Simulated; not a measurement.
# C2H3Mg: results and run times by method

C2H3Mg (SMILES C#[C][MgH2-]) has 6 atoms, and is taken here with a charge of −1 and with spin multiplicity 3, which need not be its ground state. A run at the PBE0/def2-TZVPD level (136 basis functions) took 30 s, on 2 threads of an Intel Xeon at 2.5 GHz (Skylake/Cascade Lake). Every run below took under a minute.

Neighbour distances: Mg–C 2.14 Å, C–C 1.22 Å, Mg–H 1.78 Å, C–H 1.06 Å. Single point, run with an electronic-structure code. Settings: def2-TZVPD (136 functions); unrestricted. PBE0 took 30 s on 2 threads of an Intel Xeon at 2.5 GHz (Skylake/Cascade Lake). Result: energy −277.71309 hartree.

Another geometry was used too. Neighbour distances: Mg–C 2.15 Å, C–C 1.21 Å, Mg–H 1.76 Å, C–H 1.07 Å. Single point, run with an electronic-structure code. Settings: def2-SVPD (85 functions); unrestricted; no search from other starts. r²SCAN-D4 took 4.2 s on 2 threads of an Intel Xeon at 2.5 GHz (Skylake/Cascade Lake). Result: energy −277.69262 hartree.

The PBE0/def2-TZVPD run was launched with `dft run input.yaml --threads 2 --pin off --max-ram 4350MiB --events-out events.jsonl --progress --plain --runs-dir runs`.

Times are wall-clock times, each measured once on a shared host, where other jobs can slow it. The times of the program are those of a development build of December 2026. Unless noted, its times include a search for a lower state from other starts. The results hold for the settings shown, and need not be converged.
